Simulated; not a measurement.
What PBE and r²SCAN cost for TiMo30

The system is a supercell of composition TiMo30. A run at the r²SCAN level (31 atoms, 2×2×2 k mesh) finished in 28 s, on 8 threads of an Intel Xeon Platinum 8259CL (Cascade Lake).

Cell: 31 atoms, edges of 8.942 Å, angles of 60°, 16.31 Å³ per atom. Single points with forces, computed with an electronic-structure code. Settings: no spin polarisation. Hardware for each run: 8 threads of an Intel Xeon Platinum 8259CL (Cascade Lake).

Method  Basis                         k mesh  Gap (eV)  Largest force (eV/Å)  Wall time
PBE     PAW (an earlier set), 420 eV  4×4×4   none      0.339                 73 s
r²SCAN  PAW (an earlier set), 500 eV  2×2×2   none      0.068                 28 s

No ratio is drawn from the two times, since the runs differ in settings.

The r²SCAN run was launched with:
    dft run input.yaml --threads 8 --pin off --max-ram 18841MiB --backend cpu --events-out ev --progress --plain --runs-dir out

Each time is the wall time of a single run on a shared host, where other jobs can slow it. The times of the program are those of a development build of December 2026. The results hold for the settings shown, and need not be converged.
